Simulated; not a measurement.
The cost of calculations on Si2N2H4F2

Si2N2H4F2 has 10 atoms, and is taken here as neutral and with spin multiplicity 3, which need not be its ground state. A run at the PBE0/def2-SVPD level (166 basis functions) finished in 57 s, on 2 threads of an Intel Xeon at 2.5 GHz (Skylake/Cascade Lake). Every run below took under a minute.

Neighbour distances include: Si–Si 2.51 Å, Si–F 1.62 Å, Si–N 1.73 Å, Si–H 1.48 Å. Single point, computed with an electronic-structure code. Settings: def2-SVPD (166 functions); unrestricted. PBE0 took 57 s on 2 threads of an Intel Xeon at 2.5 GHz (Skylake/Cascade Lake). Result: energy −889.62455 hartree.

Another geometry was used too. Neighbour distances include: Si–Si 2.57 Å, Si–F 1.60 Å, Si–N 1.73 Å, Si–H 1.44 Å. Single point, run with an electronic-structure code. Settings: def2-SVP (112 functions); unrestricted; no search from other starts. r²SCAN-D4 took 8.7 s on 2 threads of an Intel Xeon at 2.5 GHz (Skylake/Cascade Lake). Result: energy −889.96379 hartree.

The PBE0/def2-SVPD run was launched with:
    dft run input.yaml --threads 2 --pin off --max-ram 4350MiB --events-out events.jsonl --progress --plain --runs-dir runs

Times are wall-clock times, each measured once on a shared host, where other jobs can slow it. The program was a development build of December 2026, and later builds may differ in speed. Unless noted, its times include a search for a lower state from other starts. Results belong to these settings; their convergence is not shown here.
